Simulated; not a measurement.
# Timings for B9: PBE, PBE0 and more

B9 has 9 atoms, and is taken here with a charge of +1 and with spin multiplicity 1. A run at the PBE0-D4/def2-TZVP level (279 basis functions) finished in 7.5 s, on 4 threads of an Arm Neoverse V2.

Neighbour distances: B–B 1.53 to 1.98 Å. Single points, run with an electronic-structure code. Settings: def2-TZVP (279 functions); no search from other starts. Each run used 4 threads of an Arm Neoverse V2.
- PBE-D4 (started from an earlier run): 3.2 s; energy −222.77540 hartree
- r²SCAN-D4 (started from an earlier run): 8.0 s; energy −222.96748 hartree
- PBE0-D4: 7.5 s; energy −222.79818 hartree, HOMO–LUMO gap 1.05 eV

No ratio to PBE-D4 is drawn for r²SCAN-D4 or PBE0-D4, because of different settings or a start from an earlier run.

The PBE0-D4 run was launched with `dft run in.yaml --threads 4 --pin off --events-out ev --progress --plain --max-ram 4787MiB`.

Each time is the wall time of a single run on a shared host, where other jobs can slow it. The program was a development build of December 2026, and later builds may differ in speed. Results belong to these settings; their convergence is not shown here.
